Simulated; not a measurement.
# How long does r²SCAN take for SnBi?

The system is a crystal of composition SnBi. A run at the r²SCAN level (2 atoms, 14×14×8 k mesh) needed 3.5 min, on 1 thread of an AMD EPYC (Zen 3). Every run below took under five minutes.

Cell: 2 atoms, space group Cmmm, edges of 3.384, 3.384 and 5.441 Å, angles of 90°, 90° and 106°, 29.94 Å³ per atom. Single points with forces, stress, bands on a path, DOS, Bader charges and populations, computed with an electronic-structure code. Settings: a 14×14×8 k mesh; no spin polarisation.

| Method | Basis | Gap (eV) | Pressure (GPa) | Wall time | Hardware | Notes |
| --- | --- | --- | --- | --- | --- | --- |
| PBE | PAW, 420 eV | none | 0.0 | 1.7 min | 1 thread, Intel Xeon at 2.7 GHz |  |
| PBEsol | PAW, 420 eV | none | −2.7 | 1.9 min | 1 thread, AMD EPYC (Zen 3) | also fields on a grid |
| r²SCAN | PAW, 500 eV | none | −0.9 | 3.5 min | 1 thread, AMD EPYC (Zen 3) | also fields on a grid |

No ratio to PBE is drawn for r²SCAN, since the runs differ in hardware and settings.

The r²SCAN run was launched with `dft run input.yaml --threads 1 --pin off --max-ram 2560MiB --backend cpu --events-out ev --progress --plain --runs-dir out`.

Each time is the wall time of a single run on a host shared with other jobs, which makes it rough. The times of the program are those of a development build of December 2026. The results hold for the settings shown, and need not be converged.
